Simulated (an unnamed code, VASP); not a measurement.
# Ru: PBE and r²SCAN

The system is a crystal of composition Ru. A relaxation of the atoms and part of the cell at the r²SCAN level (4 atoms, 9×6×14 k mesh) needed 26 s in the unnamed code, on 8 threads of an Arm Neoverse V1.

Starting cell: 2 atoms, space group Cmcm, edges of 3.345, 3.345 and 2.713 Å, angles of 90°, 90° and 97.8°, 15.04 Å³ per atom. Relaxation of cell and atoms, computed with VASP 6.6.1. Settings: plane waves to 600 eV with PAW (Ru_pv); a 16×16×20 k mesh; no spin polarisation; PBE. Result: relaxed volume 15.03 Å³/atom, no gap.

Starting cell: 4 atoms, space group Cmcm, edges of 4.007, 5.666 and 2.754 Å, angles of 59.1°, 90° and 90°, 13.41 Å³ per atom. Relaxation of the atoms and part of the cell, run with the unnamed code. Settings: plane waves to 500 eV with PAW; a 9×6×14 k mesh; no spin polarisation. r²SCAN took 26 s on 8 threads of an Arm Neoverse V1. Result: relaxed volume 13.41 Å³/atom, no gap.

The r²SCAN run was launched with `dft run input.yaml --threads 8 --pin off --max-ram 20480MiB --backend cpu --events-out ev --progress --plain --runs-dir out`.

Each time is the wall time of a single run on a shared host, where other jobs can slow it. The times of the unnamed code are those of a development build of December 2026. Results belong to these settings; their convergence is not shown here.
